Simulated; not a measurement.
# How long does PBE0 take for C2H9BrSi2?

C2H9BrSi2 (SMILES C[SiH](Br)C[SiH3]) has 14 atoms, and is taken here as neutral and with spin multiplicity 3, which need not be its ground state. A run at the PBE0/def2-SVPD level (201 basis functions) took 70 s, on 2 threads of an Intel Xeon Platinum 8259CL (Cascade Lake). Every run below took under five minutes.

Neighbour distances: Si–Br 2.25 Å, Si–C 1.87 to 1.89 Å, Si–H 1.49 to 1.50 Å, C–H 1.10 to 1.11 Å. Single point, run with an electronic-structure code. Settings: def2-SVPD (201 functions); unrestricted. PBE0 took 70 s on 2 threads of an Intel Xeon Platinum 8259CL (Cascade Lake). Result: energy −3233.40914 hartree.

Another geometry was used too. Neighbour distances: Si–Br 2.24 Å, Si–C 1.89 to 1.91 Å, Si–H 1.46 to 1.47 Å, C–H 1.09 Å. Single point, computed with an electronic-structure code. Settings: def2-SVP (141 functions); unrestricted; no search from other starts. r²SCAN-D4 took 7.5 s on 2 threads of an Intel Xeon Platinum 8259CL (Cascade Lake). Result: energy −3233.92271 hartree.

The PBE0/def2-SVPD run was launched with `dft run input.yaml --threads 2 --pin off --max-ram 5220MiB --events-out events.jsonl --progress --plain --runs-dir runs`.

Times are wall-clock times, each measured once on a host shared with other jobs, which makes it rough. The program was a development build of December 2026, and later builds may differ in speed. Unless noted, its times include a search for a lower state from other starts. Results belong to these settings; their convergence is not shown here.
